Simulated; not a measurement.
# Al4N4H4F4: results and run times by method

Al4N4H4F4 has 16 atoms, and is taken here as neutral and with spin multiplicity 3, which need not be its ground state. A run at the PBE0-D4/def2-TZVP level (420 basis functions) finished in 19 s, on one NVIDIA H100 GPU and 2 threads of an AMD EPYC 7R13 (Zen 3). Every run below took under a minute.

Neighbour distances: Al–Al 2.73 Å, Al–F 1.68 Å, Al–N 1.93 Å, N–H 1.02 Å. Single points, run with an electronic-structure code. Settings: def2-TZVP (420 functions); unrestricted; no search from other starts; density fitting. Hardware for each run: one NVIDIA H100 GPU and 2 threads of an AMD EPYC 7R13 (Zen 3).

| Method | Energy (hartree) | Wall time | Notes |
| --- | --- | --- | --- |
| PBE-D4 | −1590.22588 | 6.5 s | started from an earlier run |
| r²SCAN-D4 | −1591.01210 | 12 s | started from an earlier run |
| PBE0-D4 | −1590.29416 | 19 s |  |

No ratio to PBE-D4 is drawn for r²SCAN-D4 or PBE0-D4, because of different settings or a start from an earlier run.

The PBE0-D4 run was launched with `dft run in.yaml --threads 2 --pin off --events-out ev --progress --plain --max-ram 32768MiB --backend cuda --devices 0, --max-vram 18GiB`.

Times are wall-clock times, each measured once on a host shared with other jobs, which makes it rough. Other jobs may have used the GPU too. The program was a development build of December 2026, and later builds may differ in speed. The results hold for the settings shown, and need not be converged.
